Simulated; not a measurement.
Timings for Re2Te3: PBE, MP2 and more

Re2Te3 has 5 atoms, and is taken here as neutral and with spin multiplicity 1. A run at the MP2/def2-TZVP level (230 basis functions) took 38 s, on 4 threads of an Arm Neoverse V1, building on an earlier run. Every run below took under a minute.

Neighbour distances: Re–Re 2.18 Å, Re–Te 2.53 to 2.65 Å, Te–Te 3.19 Å. Single points, computed with an electronic-structure code. Settings: def2-TZVP (230 functions); no search from other starts; core potential; started from an earlier run. Each one ran with 4 threads of an Arm Neoverse V1.

Method      Energy (hartree)  Correlation energy (hartree)  HOMO–LUMO gap (eV)  Dipole (D)  Wall time  Notes
PBE-D4      −960.90508        –                             0.60                1.37        6.0 s      also forces
r²SCAN-D4   −961.18056        –                             0.67                –           13 s
HF          −955.99895        –                             6.24                –           23 s
HSE06-D4    −960.78056        –                             1.23                –           9.5 s
PBE0-D4     −960.78255        –                             1.96                –           14 s
r²SCAN0-D4  −960.92516        –                             2.01                –           31 s
MP2         −958.43935        −2.44037                      –                   –           38 s       12 frozen orbitals

No ratio to PBE-D4 is drawn for the higher levels, since the runs differ in settings.

The MP2 run was launched with:
    dft run in.yaml --threads 4 --pin off --events-out ev --progress --plain --max-ram 4787MiB

Each time is the wall time of a single run on a shared host, where other jobs can slow it. The times of the program are those of a development build of December 2026. The results hold for the settings shown, and need not be converged.
